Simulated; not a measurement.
# The cost of calculations on Si2H4O2

Si2H4O2 has 8 atoms, and is taken here as neutral and with spin multiplicity 1. A run at the CCSD(T)/def2-TZVPP level (202 basis functions) needed 19 s, on 4 threads of an Arm Neoverse V2, building on an earlier run.

Neighbour distances: Si–Si 2.41 Å, Si–O 1.70 Å, Si–H 1.49 Å. Single points, run with an electronic-structure code. Settings: no search from other starts. Hardware for each run: 4 threads of an Arm Neoverse V2.

| Method | Basis | Energy (hartree) | Correlation energy (hartree) | HOMO–LUMO gap (eV) | Wall time | Notes |
| --- | --- | --- | --- | --- | --- | --- |
| PBE-D4 | def2-TZVP (160 functions) | −731.60794 | – | 5.60 | 1.6 s | started from an earlier run |
| revPBE-D4 | def2-TZVP (160 functions) | −731.90688 | – | 5.70 | 1.4 s | started from an earlier run |
| B97M-V | def2-TZVP (160 functions) | −731.87396 | – | 6.24 | 4.8 s | started from an earlier run |
| r²SCAN-D4 | def2-TZVP (160 functions) | −731.94684 | – | 6.37 | 3.2 s | started from an earlier run; also forces |
| HF | 6-31G (52 functions) | −729.80123 | – | 14.75 | 0.15 s |  |
| B3LYP-D4 | def2-TZVP (160 functions) | −732.12335 | – | 7.52 | 3.2 s | started from an earlier run |
| LC-ωPBE | def2-TZVP (160 functions) | −731.79869 | – | 12.90 | 3.2 s | started from an earlier run |
| PBE0-D4 | def2-TZVP (160 functions) | −731.66573 | – | 7.93 | 3.6 s | started from an earlier run |
| B2PLYP | def2-TZVP (160 functions) | −731.73428 | – | – | 4.7 s | 12 frozen orbitals; started from an earlier run |
| MP2 | def2-TZVP (160 functions) | −730.85939 | −0.69084 | – | 2.8 s | 12 frozen orbitals; started from an earlier run |
| RPA@PBE | def2-TZVP (160 functions) | −731.23151 | −1.12358 | – | 3.3 s | 12 frozen orbitals; started from an earlier run |
| CCSD(T) | def2-TZVPP (202 functions) | −730.92739 | −0.75789 | – | 19 s | 12 frozen orbitals; started from an earlier run |

No ratio to PBE-D4/def2-TZVP is drawn for the higher levels, because of different settings or a start from an earlier run.

The CCSD(T)/def2-TZVPP run was launched with `dft run in.yaml --threads 4 --pin off --events-out ev --progress --plain --max-ram 3916MiB`.

Each time is the wall time of a single run on a host shared with other jobs, which makes it rough. The program was a development build of December 2026, and later builds may differ in speed. The results hold for the settings shown, and need not be converged.
